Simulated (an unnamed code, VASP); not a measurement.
How long does r²SCAN take for NaHF2?

The system is a crystal of composition NaHF2. A relaxation of cell and atoms at the r²SCAN+rVV10 level (4 atoms, 8×8×6 k mesh) took 12 min in VASP, with 1 MPI rank on an AMD EPYC (Zen 5).

Starting cell: 4 atoms, space group P4/mmm, edges of 3.000, 3.000 and 4.145 Å, angles of 90°, 9.32 Å³ per atom. Relaxation of cell and atoms, run with VASP 6.6.1. Settings: plane waves to 660 eV with PAW (F, H, Na_pv); an 8×8×6 k mesh; no spin polarisation. r²SCAN+rVV10 took 12 min with 1 MPI rank on an AMD EPYC (Zen 5). Result: relaxed volume 9.07 Å³/atom, gap 1.39 eV.

The time of r²SCAN+rVV10 includes a first relaxation with PBE, which took 1.7 min.

Starting cell: 8 atoms, space group P1, edges of 3.041, 5.958 and 4.137 Å, angles of 89.9°, 91° and 89.3°, 9.37 Å³ per atom. Relaxation of cell and atoms, computed with the unnamed code. Settings: plane waves to 420 eV with PAW; a 6×4×4 k mesh; no spin polarisation; PBEsol. Result: relaxed volume 11.90 Å³/atom, gap 6.59 eV.

Each step of the r²SCAN+rVV10 run was launched with:
    mpirun -np 1 vasp_std > vasp.out

Each time is the wall time of a single run on a shared host, where other jobs can slow it. Gaps are read on the k mesh, which can miss the band edges. The results hold for the settings shown, and need not be converged.
